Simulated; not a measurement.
# C2H9FSi3: results and run times by method

C2H9FSi3 (SMILES C=C[SiH](F)[SiH2][SiH3]) has 15 atoms, and is taken here as neutral and with spin multiplicity 3, which need not be its ground state. A run at the PBE0/def2-SVPD level (207 basis functions) needed 28 s, on 2 threads of an Intel Xeon at 2.5 GHz (Skylake/Cascade Lake). Every run below took under a minute.

Neighbour distances include: Si–Si 2.35 Å, Si–F 1.65 Å, Si–C 1.87 Å, C–C 1.35 Å. Single point, computed with an electronic-structure code. Settings: def2-SVPD (207 functions); unrestricted. PBE0 took 28 s on 2 threads of an Intel Xeon at 2.5 GHz (Skylake/Cascade Lake). Result: energy −1048.87408 hartree.

Another geometry was used too. Neighbour distances include: Si–Si 2.31 to 2.32 Å, Si–F 1.62 Å, Si–C 1.88 Å, C–C 1.32 Å. Single point, computed with an electronic-structure code. Settings: def2-SVP (141 functions); unrestricted; no search from other starts. r²SCAN-D4 took 14 s on 2 threads of an Intel Xeon at 2.5 GHz (Skylake/Cascade Lake). Result: energy −1049.23701 hartree.

The PBE0/def2-SVPD run was launched with `dft run input.yaml --threads 2 --pin off --max-ram 5220MiB --events-out events.jsonl --progress --plain --runs-dir runs`.

Each time is the wall time of a single run on a host shared with other jobs, which makes it rough. The times of the program are those of a development build of December 2026. Unless noted, its times include a search for a lower state from other starts. The results hold for the settings shown, and need not be converged.
